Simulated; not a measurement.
C4H5ClO2S at 3 levels of theory: results, times and hardware

C4H5ClO2S (SMILES S=C1OCC(Cl)CO1) has 13 atoms, and is taken here as neutral and with spin multiplicity 1. A run at the CCSD(T)/def2-SVP level (145 basis functions) needed 42 s, on 4 threads of an Arm Neoverse V1. Every run below took under a minute.

Neighbour distances include: C–Cl 1.78 Å, C–S 1.63 Å, C–O 1.33 to 1.42 Å, C–C 1.51 Å. Single points, run with an electronic-structure code. Hardware for each run: 4 threads of an Arm Neoverse V1.

Method   Basis                       Energy (hartree)  Correlation energy (hartree)  Wall time  Notes
MP2      def2-TZVPP (340 functions)  −1162.72609       −1.46915                      12 s       16 frozen orbitals
CCSD(T)  def2-SVP (145 functions)    −1161.85636       −1.25241                      42 s       16 frozen orbitals

No ratio is drawn from the two times, since the runs differ in settings.

Another geometry was used too. Neighbour distances include: C–Cl 1.78 Å, C–S 1.62 Å, C–O 1.33 to 1.42 Å, C–C 1.52 Å. Single point, computed with an electronic-structure code. Settings: def2-SVP (145 functions); no search from other starts. r²SCAN-D4 took 2.4 s on 4 threads of an Arm Neoverse V1. Result: energy −1163.53920 hartree.

The CCSD(T)/def2-SVP run was launched with:
    dft run input.yaml --threads 4 --pin off --max-ram 7830MiB --events-out events.jsonl --progress --plain --runs-dir runs

Each time is the wall time of a single run on a host shared with other jobs, which makes it rough. The program was a development build of December 2026, and later builds may differ in speed. Unless noted, its times include a search for a lower state from other starts. The results hold for the settings shown, and need not be converged.
